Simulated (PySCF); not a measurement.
# C4H7NOSi: results and run times by method

C4H7NOSi (SMILES C=CO[SiH2]CC#N) has 14 atoms, and is taken here as neutral and with spin multiplicity 1. An NMR calculation at the PBE0/pcSseg-1 level (161 basis functions) finished in 32 s in PySCF, on 1 thread of an Arm Neoverse N1. Every run below took under five minutes.

Neighbour distances include: Si–O 1.68 Å, Si–C 1.89 Å, C–O 1.35 Å, C–N 1.16 Å. NMR calculations, run with PySCF 2.14.0 (with in-house routines). Settings: density fitting. Each run used 1 thread of an Arm Neoverse N1.

| Method | Basis | Mean C shielding (ppm) | Mean H shielding (ppm) | HOMO–LUMO gap (eV) | Wall time | Notes |
| --- | --- | --- | --- | --- | --- | --- |
| PBE0 | pcSseg-1 (161 functions) | 89.6 | 26.87 | 7.43 | 32 s | continuum solvent, methanol |
| ωB97X-D | pcSseg-2 (357 functions) | 88.1 | 27.17 | 10.88 | 2.7 min |  |

No ratio is drawn from the two times, since the runs differ in settings.

Times are wall-clock times, each measured once on a shared host, where other jobs can slow it. Results belong to these settings; their convergence is not shown here.
